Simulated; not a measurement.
# How long does r²SCAN take for C4H5AlN2?

C4H5AlN2 (SMILES [CH3][AlH][CH](C#N)C#N) has 12 atoms, and is taken here as neutral and with spin multiplicity 1. A run at the r²SCAN-D4/def2-SVP level (127 basis functions) took 2.4 s, on 2 threads of an Intel Xeon Platinum 8375C (Ice Lake).

Neighbour distances include: Al–C 1.97 to 2.07 Å, C–N 1.15 Å, C–C 1.43 Å, Al–H 1.54 Å. Single points, run with an electronic-structure code. Each run used 2 threads of an Intel Xeon Platinum 8375C (Ice Lake).
- r²SCAN-D4 (def2-SVP, 127 functions; no search from other starts): 2.4 s; energy −506.86590 hartree, HOMO–LUMO gap 5.06 eV
- HF (STO-3G, 44 functions): 0.34 s; energy −499.00968 hartree

No cost ratio is given, since the runs differ in settings.

The r²SCAN-D4/def2-SVP run was launched with `dft run input.yaml --threads 2 --pin off --max-ram 5220MiB --events-out events.jsonl --progress --plain --runs-dir runs`.

Times are wall-clock times, each measured once on a shared host, where other jobs can slow it. The times of the program are those of a development build of December 2026. Unless noted, its times include a search for a lower state from other starts. The results hold for the settings shown, and need not be converged.
